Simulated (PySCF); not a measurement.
The cost of calculations on ThS2

ThS2 has 3 atoms, and is taken here as neutral and with spin multiplicity 1. A run at the B3LYP level (123 basis functions) took 7.9 s in PySCF, on 2 threads of an Intel Xeon Platinum 8259CL (Cascade Lake), building on an earlier run. Every run below took under a minute.

Neighbour distances: Th–S 2.41 Å. Single points with forces, computed with PySCF 2.14.0. Settings: Th Stuttgart RSC 1997 with ECP60, S def2-SVP (123 functions); density fitting; started from an earlier run. Each one ran with 2 threads of an Intel Xeon Platinum 8259CL (Cascade Lake).

Method  Energy (hartree)  HOMO–LUMO gap (eV)  Dipole (D)  Wall time
BLYP    −1203.81891       1.36                7.35        11 s
M06-L   −1203.95665       2.40                8.33        13 s
TPSS    −1203.78579       1.82                7.87        13 s
B3LYP   −1203.98125       2.64                8.01        7.9 s

No ratio to BLYP is drawn for M06-L, TPSS or B3LYP, because of a start from an earlier run.

The B3LYP run was launched with:
    OMP_NUM_THREADS=2 python run.py

Each time is the wall time of a single run on a shared host, where other jobs can slow it. The results hold for the settings shown, and need not be converged.
